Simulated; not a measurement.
# LiGeSiH3ClF at 2 levels of theory: results, times and hardware

LiGeSiH3ClF has 8 atoms, and is taken here as neutral and with spin multiplicity 1. A run at the r²SCAN-D4/def2-SVP level (106 basis functions) needed 2.4 s, on 2 threads of an Arm Neoverse V2. Every run below took under ten seconds.

Neighbour distances include: Ge–Cl 2.41 Å, Ge–Si 2.35 Å, Li–Ge 2.85 Å, Si–Cl 2.23 Å. Single points, run with an electronic-structure code. Each one ran with 2 threads of an Arm Neoverse V2.

| Method | Basis | Energy (hartree) | Wall time | Notes |
| --- | --- | --- | --- | --- |
| r²SCAN-D4 | def2-SVP (106 functions) | −2935.18022 | 2.4 s | no search from other starts |
| HF | STO-3G (49 functions) | −2899.07432 | 0.22 s |  |

No ratio is drawn from the two times, since the runs differ in settings.

The r²SCAN-D4/def2-SVP run was launched with `dft run input.yaml --threads 2 --pin off --max-ram 4350MiB --events-out events.jsonl --progress --plain --runs-dir runs`.

Times are wall-clock times, each measured once on a shared host, where other jobs can slow it. The program was a development build of December 2026, and later builds may differ in speed. Unless noted, its times include a search for a lower state from other starts. Results belong to these settings; their convergence is not shown here.
